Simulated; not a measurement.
# Ti16WSi30 at 3 levels of theory: results, times and hardware

The system is a supercell of composition Ti16WSi30. A run at the r²SCAN level (47 atoms, 2×2×2 k mesh) needed 32 s, on 8 threads of an Arm Neoverse V2. Every run below took under a minute.

Cell: 47 atoms, edges of 9.568, 9.568 and 9.814 Å, angles of 104.3°, 104.3° and 119.7°, 14.48 Å³ per atom. Single points with forces, run with an electronic-structure code. Settings: a 2×2×2 k mesh; no spin polarisation. Hardware for each run: 8 threads of an Arm Neoverse V2.

| Method | Basis | Gap (eV) | Largest force (eV/Å) | Wall time |
| --- | --- | --- | --- | --- |
| LDA | PAW (an earlier set), 420 eV | none | 0.186 | 16 s |
| PBEsol | PAW (an earlier set), 420 eV | none | 0.098 | 16 s |
| r²SCAN | PAW (an earlier set), 500 eV | none | 0.113 | 32 s |

No ratio to LDA is drawn for r²SCAN, since the runs differ in settings.

The r²SCAN run was launched with `dft run input.yaml --threads 8 --pin off --max-ram 19783MiB --backend cpu --events-out ev --progress --plain --runs-dir out`.

Times are wall-clock times, each measured once on a host shared with other jobs, which makes it rough. The times of the program are those of a development build of December 2026. The results hold for the settings shown, and need not be converged.
